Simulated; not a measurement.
# Ba2Te at 9 levels of theory: results, times and hardware

Ba2Te has 3 atoms, and is taken here as neutral and with spin multiplicity 3, which need not be its ground state. A run at the CCSD(T)/def2-TZVPP level (130 basis functions) took 17 s, on 4 threads of an Arm Neoverse V1, building on an earlier run. Every run below took under a minute.

Neighbour distances: Ba–Ba 5.25 Å, Ba–Te 3.12 Å. Single points, run with an electronic-structure code. Settings: unrestricted; no search from other starts; core potential; started from an earlier run. Each run used 4 threads of an Arm Neoverse V1.

| Method | Basis | Energy (hartree) | Correlation energy (hartree) | Wall time | Notes |
| --- | --- | --- | --- | --- | --- |
| PBE-D4 | def2-TZVP (130 functions) | −319.10535 | – | 2.6 s |  |
| r²SCAN-D4 | def2-TZVP (130 functions) | −319.19400 | – | 7.5 s |  |
| HF | def2-TZVP (130 functions) | −317.33520 | – | 1.1 s |  |
| B3LYP-D4 | def2-TZVP (130 functions) | −319.19237 | – | 3.8 s |  |
| HSE06-D4 | def2-TZVP (130 functions) | −319.08073 | – | 3.6 s |  |
| PBE0-D4 | def2-TZVP (130 functions) | −319.08392 | – | 3.6 s |  |
| MP2 | def2-TZVP (130 functions) | −318.10303 | −0.76781 | 1.4 s | 4 frozen orbitals |
| RPA@PBE | def2-TZVP (130 functions) | −318.39996 | −1.09809 | 4.7 s | 4 frozen orbitals |
| CCSD(T) | def2-TZVPP (130 functions) | −318.12442 | −0.78921 | 17 s | 4 frozen orbitals |

No ratio to PBE-D4/def2-TZVP is drawn for the higher levels, because of different settings or a start from an earlier run.

The CCSD(T)/def2-TZVPP run was launched with `dft run in.yaml --threads 4 --pin off --events-out ev --progress --plain --max-ram 3916MiB`.

Times are wall-clock times, each measured once on a host shared with other jobs, which makes it rough. The times of the program are those of a development build of December 2026. The results hold for the settings shown, and need not be converged.
